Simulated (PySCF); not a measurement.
# How long does B2PLYP take for CH4BFSe?

CH4BFSe (SMILES CB(F)[SeH]) has 8 atoms, and is taken here as neutral and with spin multiplicity 3, which need not be its ground state. A run at the B2PLYP/6-31G* level (82 basis functions) took 53 s in PySCF, on 1 thread of an Intel Xeon Platinum 8488C (Sapphire Rapids). Every run below took under five minutes.

Neighbour distances include: B–Se 1.95 Å, B–F 1.33 Å, B–C 1.56 Å, Se–H 1.47 Å. Single points, computed with PySCF 2.14.0. Settings: unrestricted. Each one ran with 1 thread of an Intel Xeon Platinum 8488C (Sapphire Rapids).

| Method | Basis | Energy (hartree) | Dipole (D) | Wall time | Notes |
| --- | --- | --- | --- | --- | --- |
| M06-L | 6-31G* (82 functions) | −2566.23456 | 2.56 | 88 s |  |
| r²SCAN | 6-31G* (82 functions) | −2566.23759 | 2.30 | 92 s |  |
| HF | 3-21G (57 functions) | −2551.79202 | 5.40 | 1.2 s |  |
| B3LYP | 6-31G* (82 functions) | −2566.37244 | 4.42 | 67 s |  |
| CAM-B3LYP | 6-31G* (82 functions) | −2566.38809 | 4.57 | 62 s |  |
| PBE0 | 6-31G* (82 functions) | −2565.87381 | 4.50 | 42 s |  |
| B2PLYP | 6-31G* (82 functions) | −2565.77741 | – | 53 s | 12 frozen orbitals |

On like hardware and at like settings, PBE0/6-31G* took about 0.48 times as long as M06-L/6-31G*, and B2PLYP/6-31G* about 0.60 times. A ratio under one can come from fewer iterations or a quieter host.

The B2PLYP/6-31G* run was launched with `OMP_NUM_THREADS=1 python input.py`.

Each time is the wall time of a single run on a shared host, where other jobs can slow it. Results belong to these settings; their convergence is not shown here.
